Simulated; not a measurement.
# How long does r²SCAN take for BSiH2OCl?

BSiH2OCl has 6 atoms, and is taken here as neutral and with spin multiplicity 1. A run at the r²SCAN-D4/def2-SVP level (74 basis functions) needed 2.9 s, on 1 thread of an AMD EPYC 7R43 (Zen 3). Every run below took under ten seconds.

Neighbour distances: B–Cl 1.63 Å, B–O 1.20 Å, Si–H 1.49 Å. No bond of normal length joins BOCl and SiH2, which come within 2.44 Å. Single points, run with an electronic-structure code. Each one ran with 1 thread of an AMD EPYC 7R43 (Zen 3).

| Method | Basis | Energy (hartree) | HOMO–LUMO gap (eV) | Wall time | Notes |
| --- | --- | --- | --- | --- | --- |
| r²SCAN-D4 | def2-SVP (74 functions) | −850.54601 | 2.73 | 2.9 s | no search from other starts |
| HF | STO-3G (30 functions) | −839.53676 | – | 0.39 s |  |

No ratio is drawn from the two times, since the runs differ in settings.

The r²SCAN-D4/def2-SVP run was launched with `dft run input.yaml --threads 1 --pin off --max-ram 2610MiB --events-out events.jsonl --progress --plain --runs-dir runs`.

Times are wall-clock times, each measured once on a shared host, where other jobs can slow it. The program was a development build of December 2026, and later builds may differ in speed. Unless noted, its times include a search for a lower state from other starts. The results hold for the settings shown, and need not be converged.
